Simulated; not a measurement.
# What PBE and HSE06 cost for Cd15PS16

The system is a supercell of composition Cd15PS16 with a charge of +3 per cell. A run at the HSE06 level (32 atoms, 1×1×1 shifted k mesh) took 25 s, on one NVIDIA H100 GPU and 2 threads of an AMD EPYC 7R13 (Zen 3), building on an earlier run.

Cell: 32 atoms, edges of 8.328, 8.328 and 13.535 Å, angles of 90°, 90° and 120°, 25.40 Å³ per atom. Single points with forces, run with an electronic-structure code. Settings: a 1×1×1 shifted k mesh; no spin polarisation. Hardware for each run: one NVIDIA H100 GPU and 2 threads of an AMD EPYC 7R13 (Zen 3).
- LDA (plane waves to 420 eV with PAW (an earlier set)): 15 s; gap 1.87 eV, largest force 0.193 eV/Å
- PBE (plane waves to 550 eV with PAW (an earlier set)): 17 s; gap 1.95 eV, largest force 0.026 eV/Å
- r²SCAN (plane waves to 500 eV with PAW (an earlier set)): 24 s; gap 2.20 eV, largest force 0.197 eV/Å
- HSE06 (plane waves to 420 eV with PAW (an earlier set); started from an earlier run; also populations and analysis of states): 25 s; largest force 0.350 eV/Å

No ratio to PBE is drawn for r²SCAN or HSE06, since the runs differ in settings. At one k point in this cell, the results of HSE06 may be off.

Each time is the wall time of a single run on a shared host, where other jobs can slow it. Other jobs may have used the GPU too. The program was a development build of December 2026, and later builds may differ in speed. Gaps lie between the cell's highest filled and lowest empty level on the k mesh. The 1×1×1 mesh is coarse, and a denser one would cost more. The results hold for the settings shown, and need not be converged.
